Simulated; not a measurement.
# What r²SCAN and CCSD(T) cost for C5H11B

C5H11B (SMILES BCCCC=C) has 17 atoms, and is taken here as neutral and with spin multiplicity 1. A run at the CCSD(T)/def2-SVP level (139 basis functions) finished in 39 s, on 2 threads of an Intel Xeon Platinum 8259CL (Cascade Lake). Every run below took under a minute.

Neighbour distances: C–C 1.34 to 1.54 Å, B–C 1.56 Å, C–H 1.10 to 1.13 Å, B–H 1.22 Å. Single points, computed with an electronic-structure code. Hardware for each run: 2 threads of an Intel Xeon Platinum 8259CL (Cascade Lake).
- MP2 (def2-TZVPP, 340 functions; 6 frozen orbitals): 20 s; energy −221.41391 hartree, correlation energy −0.95067 hartree
- CCSD(T) (def2-SVP, 139 functions; 6 frozen orbitals): 39 s; energy −221.11519 hartree, correlation energy −0.88937 hartree

No cost ratio is given, since the runs differ in settings.

Another geometry was used too. Neighbour distances: C–C 1.32 to 1.53 Å, B–C 1.57 Å, C–H 1.08 to 1.10 Å, B–H 1.17 Å. Single point, run with an electronic-structure code. Settings: def2-SVP (139 functions); no search from other starts. r²SCAN-D4 took 2.6 s on 2 threads of an Intel Xeon Platinum 8259CL (Cascade Lake). Result: energy −221.63810 hartree, HOMO–LUMO gap 4.53 eV.

The CCSD(T)/def2-SVP run was launched with `dft run input.yaml --threads 2 --pin off --max-ram 5220MiB --events-out events.jsonl --progress --plain --runs-dir runs`.

Times are wall-clock times, each measured once on a host shared with other jobs, which makes it rough. The times of the program are those of a development build of December 2026. Unless noted, its times include a search for a lower state from other starts. The results hold for the settings shown, and need not be converged.
